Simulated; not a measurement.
# Timings for CuGaNH4S: MP2 and CCSD(T)

CuGaNH4S has 8 atoms, and is taken here with a charge of +1 and with spin multiplicity 1. A run at the CCSD(T)/def2-SVP level (115 basis functions) took 16 s, on 2 threads of an Intel Xeon Platinum 8488C (Sapphire Rapids).

Neighbour distances include: Cu–Ga 3.13 Å, Ga–S 2.12 Å, Cu–S 2.13 Å, Ga–N 2.08 Å. Single points, computed with an electronic-structure code. Hardware for each run: 2 threads of an Intel Xeon Platinum 8488C (Sapphire Rapids).
- MP2 (def2-TZVPP, 241 functions; 20 frozen orbitals): 6.6 s; energy −4017.88354 hartree, correlation energy −1.46368 hartree
- CCSD(T) (def2-SVP, 115 functions; 20 frozen orbitals): 16 s; energy −4016.64296 hartree, correlation energy −0.90357 hartree

No cost ratio is given, since the runs differ in settings.

The CCSD(T)/def2-SVP run was launched with `dft run input.yaml --threads 2 --pin off --max-ram 4350MiB --events-out events.jsonl --progress --plain --runs-dir runs`.

Each time is the wall time of a single run on a shared host, where other jobs can slow it. The times of the program are those of a development build of December 2026. Unless noted, its times include a search for a lower state from other starts. The results hold for the settings shown, and need not be converged.
